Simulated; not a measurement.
# How long does PBE0 take for BH3O3?

BH3O3 has 7 atoms, and is taken here as neutral and with spin multiplicity 3, which need not be its ground state. A run at the PBE0-D4/def2-TZVP level (142 basis functions) needed 6.0 s, on 2 threads of an Arm Neoverse V2. Every run below took under a minute.

Neighbour distances: O–O 1.40 Å, B–O 1.31 to 1.58 Å, O–H 0.98 to 0.99 Å, B–H 1.19 Å. Single points, computed with an electronic-structure code. Settings: def2-TZVP (142 functions); unrestricted; no search from other starts. Each one ran with 2 threads of an Arm Neoverse V2.
- PBE-D4 (started from an earlier run): 4.8 s; energy −251.93593 hartree
- r²SCAN-D4 (started from an earlier run): 14 s; energy −252.07544 hartree
- PBE0-D4: 6.0 s; energy −251.92268 hartree

No ratio to PBE-D4 is drawn for r²SCAN-D4 or PBE0-D4, because of different settings or a start from an earlier run.

The PBE0-D4 run was launched with `dft run in.yaml --threads 2 --pin off --events-out ev --progress --plain --max-ram 4352MiB`.

Each time is the wall time of a single run on a host shared with other jobs, which makes it rough. The program was a development build of December 2026, and later builds may differ in speed. Results belong to these settings; their convergence is not shown here.
